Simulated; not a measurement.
Mg4Te3Se at 2 levels of theory: results, times and hardware

The system is a crystal of composition Mg4Te3Se. A relaxation of cell and atoms at the r²SCAN+rVV10 level (8 atoms, 6×6×6 k mesh) took 51 s, on 4 threads of an Arm Neoverse V2. Every run below took under five minutes.

Starting cell: 8 atoms, space group R-3m, edges of 13.577 Å, angles of 17.4°, 24.35 Å³ per atom. Relaxation of cell and atoms, computed with an electronic-structure code. Settings: plane waves to 500 eV with PAW; a 6×6×6 k mesh; no spin polarisation. r²SCAN+rVV10 took 51 s on 4 threads of an Arm Neoverse V2. Result: relaxed volume 24.55 Å³/atom, gap 1.01 eV.

Starting cell: 8 atoms, space group P1, edges of 13.422, 13.412 and 13.387 Å, angles of 17.6°, 17.9° and 17.6°, 24.24 Å³ per atom. Relaxation of cell and atoms, computed with an electronic-structure code. Further output: fields on a grid. Settings: plane waves to 420 eV with PAW; a 6×6×6 k mesh; no spin polarisation. PBEsol took 2.8 min on 4 threads of an Arm Neoverse V2. Result: relaxed volume 24.36 Å³/atom, gap 0.46 eV.

The r²SCAN+rVV10 run was launched with:
    dft run input.yaml --threads 4 --pin off --max-ram 4608MiB --backend cpu --events-out ev --progress --plain --runs-dir out

Each time is the wall time of a single run on a shared host, where other jobs can slow it. The times of the program are those of a development build of December 2026. Gaps are read on the k mesh, which can miss the band edges. Results belong to these settings; their convergence is not shown here.
